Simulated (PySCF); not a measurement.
# The cost of calculations on C7H6O

C7H6O (SMILES C#CCC#CC(C)=O) has 14 atoms, and is taken here as neutral and with spin multiplicity 1. An NMR calculation at the B3LYP/MINI level (46 basis functions) took 2.2 s in PySCF, on 1 thread of an Arm Neoverse V2. Every run below took under a minute.

Neighbour distances: C–O 1.21 Å, C–C 1.20 to 1.51 Å, C–H 1.05 to 1.10 Å. NMR calculation, computed with PySCF 2.14.0 (with in-house routines). Settings: MINI (46 functions); density fitting. B3LYP took 2.2 s on 1 thread of an Arm Neoverse V2. Result: mean C shielding 164.7 ppm, mean H shielding 27.48 ppm, HOMO–LUMO gap 5.42 eV.

The geometry is the same as above. TDDFT calculation with polarisability, run with PySCF 2.14.0 (with in-house routines). Settings: pcSseg-1 (166 functions); density fitting; continuum solvent, benzene. BP86 (3 singlets) took 11 s on 1 thread of an Arm Neoverse V2. Result: lowest singlet excitation 3.78 eV, HOMO–LUMO gap 3.58 eV.

Each time is the wall time of a single run on a host shared with other jobs, which makes it rough. Results belong to these settings; their convergence is not shown here.
